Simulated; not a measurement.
# How long does HSE06 take for Ag16In13Ga3S32?

The system is a periodic cell of composition Ag16In13Ga3S32. A run at the HSE06 level (64 atoms, 1×1×1 k mesh) finished in 27 s, on one NVIDIA GB200 GPU and 8 threads of an Arm Neoverse V2.

Cell: 64 atoms, space group P1, edges of 11.547, 11.535 and 11.186 Å, angles of 90°, 23.28 Å³ per atom. Single point with forces, populations and analysis of states, run with an electronic-structure code. Settings: plane waves to 420 eV with PAW; a 1×1×1 k mesh; no spin polarisation. HSE06 took 27 s on one NVIDIA GB200 GPU and 8 threads of an Arm Neoverse V2. Result: gap 1.54 eV, largest force 0.544 eV/Å.

The forces show that the atoms are well away from equilibrium.

Starting cell: 64 atoms, space group P1, edges of 11.549, 11.549 and 11.169 Å, angles of 90°, 23.28 Å³ per atom. Relaxation of the atoms and part of the cell, computed with an electronic-structure code. Further output: populations. Settings: plane waves to 420 eV with PAW; a 1×1×1 shifted k mesh; no spin polarisation; symmetry off. PBEsol took 7.2 s on one NVIDIA GB200 GPU and 8 threads of an Arm Neoverse V2. Result: relaxed volume 23.28 Å³/atom, gap 1.36 eV.

The HSE06 run was launched with `dft run in.yaml --threads 8 --pin off --max-ram 118750MiB --runs-dir r --events-out ev --progress --plain --backend cuda --devices 0, --max-vram 170GiB`.

Each time is the wall time of a single run on a host shared with other jobs, which makes it rough. Other jobs may have used the GPU too. The program was a development build of December 2026, and later builds may differ in speed. Gaps are read on the k mesh, which can miss the band edges. Results belong to these settings; their convergence is not shown here.
